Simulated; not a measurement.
# C4H7BGeS: results and run times by method

C4H7BGeS (SMILES Bc1c[c]([GeH3])cs1) has 14 atoms, and is taken here as neutral and with spin multiplicity 1. A run at the CCSD(T)/def2-SVP level (155 basis functions) took 2.0 min, on 2 threads of an Intel Xeon at 2.5 GHz (Skylake/Cascade Lake). Every run below took under five minutes.

Neighbour distances include: Ge–C 1.96 Å, C–S 1.71 to 1.75 Å, C–C 1.39 to 1.42 Å, B–C 1.52 Å. Single points, run with an electronic-structure code. Each run used 2 threads of an Intel Xeon at 2.5 GHz (Skylake/Cascade Lake).
- MP2 (def2-TZVPP, 343 functions; 19 frozen orbitals): 54 s; energy −2654.34579 hartree, correlation energy −1.17149 hartree
- CCSD(T) (def2-SVP, 155 functions; 19 frozen orbitals): 2.0 min; energy −2653.63743 hartree, correlation energy −1.06348 hartree

No ratio is drawn from the two times, since the runs differ in settings.

Another geometry was used too. Neighbour distances include: Ge–C 1.94 Å, C–S 1.71 to 1.75 Å, C–C 1.37 to 1.41 Å, B–C 1.52 Å. Single point, computed with an electronic-structure code. Settings: def2-SVP (155 functions); no search from other starts. r²SCAN-D4 took 7.8 s on 2 threads of an Intel Xeon at 2.5 GHz (Skylake/Cascade Lake). Result: energy −2655.99193 hartree, HOMO–LUMO gap 3.95 eV.

The CCSD(T)/def2-SVP run was launched with `dft run input.yaml --threads 2 --pin off --max-ram 5220MiB --events-out events.jsonl --progress --plain --runs-dir runs`.

Each time is the wall time of a single run on a shared host, where other jobs can slow it. The times of the program are those of a development build of December 2026. Unless noted, its times include a search for a lower state from other starts. Results belong to these settings; their convergence is not shown here.
